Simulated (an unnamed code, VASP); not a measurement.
# DyCu: results and run times by method

The system is a crystal of composition DyCu. A run at the r²SCAN level (2 atoms, 5×5×5 shifted k mesh) needed 9.4 min in VASP, with 1 MPI rank on an AMD EPYC (Zen 5).

Starting cell: 4 atoms, space group P4/mmm, edges of 5.797, 5.797 and 2.745 Å, angles of 90°, 23.06 Å³ per atom. Relaxation of cell and atoms, computed with the unnamed code. Settings: plane waves to 630 eV with PAW (another set); a 4×4×7 k mesh; no spin polarisation; PBE. Result: relaxed volume 22.98 Å³/atom, no gap.

Another cell: 2 atoms, edges of 3.517, 3.517 and 3.494 Å, angles of 90°, 21.61 Å³ per atom. Single point with forces, stress and fields on a grid, run with VASP 6.6.1. Settings: plane waves to 800 eV with PAW (Cu, Dy); a 5×5×5 shifted k mesh; no spin polarisation; symmetry off. r²SCAN took 9.4 min with 1 MPI rank on an AMD EPYC (Zen 5). Result: no gap, pressure −3.9 GPa.

The time of r²SCAN includes a first step with PBE, which took 2.3 min.

Each step of the r²SCAN run was launched with `mpirun -np 1 vasp_std > vasp.out`.

Times are wall-clock times, each measured once on a shared host, where other jobs can slow it. The results hold for the settings shown, and need not be converged.
